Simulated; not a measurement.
# SnSi2NH at 2 levels of theory: results, times and hardware

SnSi2NH (SMILES [Si]1[N]2[SnH]=[Si]12) has 5 atoms, and is taken here as neutral and with spin multiplicity 1. A run at the r²SCAN-D4/def2-SVP level (81 basis functions) took 0.94 s, on 2 threads of an Intel Xeon 6975P-C (Granite Rapids).

Neighbour distances include: Sn–Si 2.61 Å, Sn–N 2.14 Å, Si–Si 2.34 Å, Si–N 1.68 to 1.79 Å. Single points, run with an electronic-structure code. Each run used 2 threads of an Intel Xeon 6975P-C (Granite Rapids).
- r²SCAN-D4 (def2-SVP, 81 functions; no search from other starts; core potential): 0.94 s; energy −848.36704 hartree, HOMO–LUMO gap 2.42 eV
- HF (STO-3G, 51 functions): 0.44 s; energy −6588.72693 hartree

No ratio is drawn from the two times, since the runs differ in settings.

The r²SCAN-D4/def2-SVP run was launched with `dft run input.yaml --threads 2 --pin off --max-ram 4350MiB --events-out events.jsonl --progress --plain --runs-dir runs`.

Each time is the wall time of a single run on a shared host, where other jobs can slow it. The times of the program are those of a development build of December 2026. Unless noted, its times include a search for a lower state from other starts. The results hold for the settings shown, and need not be converged.
